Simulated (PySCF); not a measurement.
Timings for Si2SCl6: ωB97X-D and PBE0

Si2SCl6 has 9 atoms, and is taken here as neutral and with spin multiplicity 1. An NMR calculation at the PBE0/pcSseg-1 level (216 basis functions) needed 2.6 min in PySCF, on 1 thread of an Intel Xeon at 2.5 GHz.

Neighbour distances: Si–Cl 2.04 Å, Si–S 2.13 Å. NMR calculations, computed with PySCF 2.14.0 (with in-house routines). Settings: pcSseg-1 (216 functions); density fitting. Hardware for each run: 1 thread of an Intel Xeon at 2.5 GHz.

Method   HOMO–LUMO gap (eV)  Wall time  Notes
PBE0     7.47                2.6 min    also field gradients and fields on a grid
ωB97X-D  11.04               2.7 min

No cost ratio is given, since the runs differ in settings.

Each time is the wall time of a single run on a shared host, where other jobs can slow it. The results hold for the settings shown, and need not be converged.
